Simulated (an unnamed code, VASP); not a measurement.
# MgPd2Au: PBE and r²SCAN

The system is a crystal of composition MgPd2Au. A relaxation of cell and atoms at the r²SCAN level (4 atoms, 12×12×12 k mesh) needed 2.2 min in the unnamed code, on 1 thread of an Arm Neoverse V1.

Starting cell: 4 atoms, space group Fm-3m, edges of 4.529 Å, angles of 60°, 16.42 Å³ per atom. Relaxation of cell and atoms, computed with the unnamed code. Settings: plane waves to 500 eV with PAW; a 12×12×12 k mesh; no spin polarisation. r²SCAN took 2.2 min on 1 thread of an Arm Neoverse V1. Result: relaxed volume 15.96 Å³/atom, no gap.

The cell is the same as at the start above. Single point with fields on a grid, run with VASP 6.6.1. Settings: plane waves to 600 eV with PAW (Au, Mg, Pd); a 6×6×6 k mesh; no spin polarisation; PBE. Result: no gap, pressure −0.4 GPa.

The r²SCAN run was launched with `dft run input.yaml --threads 1 --pin off --max-ram 2560MiB --backend cpu --events-out ev --progress --plain --runs-dir out`.

Each time is the wall time of a single run on a shared host, where other jobs can slow it. The unnamed code was a development build of December 2026, and later builds may differ in speed. The results hold for the settings shown, and need not be converged.
